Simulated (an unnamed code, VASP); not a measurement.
# How long does r²SCAN take for LaCl?

The system is a periodic cell of composition LaCl. A run at the r²SCAN level (28 atoms, 3×3×3 k mesh) took 24 s in the unnamed code, on 8 threads of an Arm Neoverse V2.

Cell: 28 atoms, space group R-3m, edges of 10.772, 10.772 and 11.371 Å, angles of 61.7°, 61.7° and 60°, 34.16 Å³ per atom. Single point with forces, stress and fields on a grid, computed with the unnamed code. Settings: plane waves to 500 eV with PAW; a 3×3×3 k mesh; no spin polarisation. r²SCAN took 24 s on 8 threads of an Arm Neoverse V2. Result: no gap, pressure 0.0 GPa, largest force 0.007 eV/Å.

Another cell: 28 atoms, space group R-3m, edges of 10.494, 10.494 and 11.027 Å, angles of 61.6°, 61.6° and 60°, 31.38 Å³ per atom. Single point with forces and stress, computed with VASP 6.6.1. Settings: plane waves to 500 eV with PAW (Cl, La); a 3×3×3 k mesh; no spin polarisation; PBEsol. Result: no gap, pressure 0.3 GPa, largest force 0.127 eV/Å.

The r²SCAN run was launched with `dft run input.yaml --threads 8 --pin off --max-ram 14336MiB --backend cpu --events-out ev --progress --plain --runs-dir out`.

Times are wall-clock times, each measured once on a shared host, where other jobs can slow it. The times of the unnamed code are those of a development build of December 2026. Results belong to these settings; their convergence is not shown here.
